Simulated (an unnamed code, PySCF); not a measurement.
# What r²SCAN and CCSD(T) cost for C3HF2NS

C3HF2NS (SMILES Fc1cnc(F)s1) has 8 atoms, and is taken here as neutral and with spin multiplicity 1. A run at the CCSD(T)/def2-SVP level (107 basis functions) took 7.8 s in the unnamed code, on 2 threads of an Intel Xeon 6975P-C (Granite Rapids).

Neighbour distances include: C–S 1.74 Å, C–F 1.31 Å, C–N 1.27 to 1.37 Å, C–C 1.36 Å. Single points, computed with the unnamed code. Each one ran with 2 threads of an Intel Xeon 6975P-C (Granite Rapids).

| Method | Basis | Energy (hartree) | Correlation energy (hartree) | Wall time | Notes |
| --- | --- | --- | --- | --- | --- |
| MP2 | def2-TZVPP (242 functions) | −766.47788 | −1.31972 | 4.8 s | 11 frozen orbitals |
| CCSD(T) | def2-SVP (107 functions) | −765.66640 | −1.09664 | 7.8 s | 11 frozen orbitals |

No cost ratio is given, since the runs differ in settings.

Another geometry was used too. Neighbour distances include: C–S 1.74 to 1.75 Å, C–F 1.31 to 1.32 Å, C–N 1.27 to 1.36 Å, C–C 1.36 Å. NMR calculation with field gradients and fields on a grid, run with PySCF 2.14.0 (with in-house routines). Settings: pcSseg-1 (131 functions); density fitting; continuum solvent, acetonitrile; WP04. Result: mean C shielding 17.9 ppm, mean H shielding 24.94 ppm, HOMO–LUMO gap 5.33 eV.

Neighbour distances include: C–S 1.74 to 1.75 Å, C–F 1.31 to 1.32 Å, C–N 1.27 to 1.36 Å, C–C 1.36 Å. Single point, computed with the unnamed code. Settings: def2-SVP (107 functions); no search from other starts. r²SCAN-D4 took 1.0 s on 2 threads of an Intel Xeon 6975P-C (Granite Rapids). Result: energy −766.90647 hartree, HOMO–LUMO gap 4.76 eV.

The CCSD(T)/def2-SVP run was launched with `dft run input.yaml --threads 2 --pin off --max-ram 5220MiB --events-out events.jsonl --progress --plain --runs-dir runs`.

Each time is the wall time of a single run on a host shared with other jobs, which makes it rough. The unnamed code was a development build of December 2026, and later builds may differ in speed. Unless noted, its times include a search for a lower state from other starts. Results belong to these settings; their convergence is not shown here.
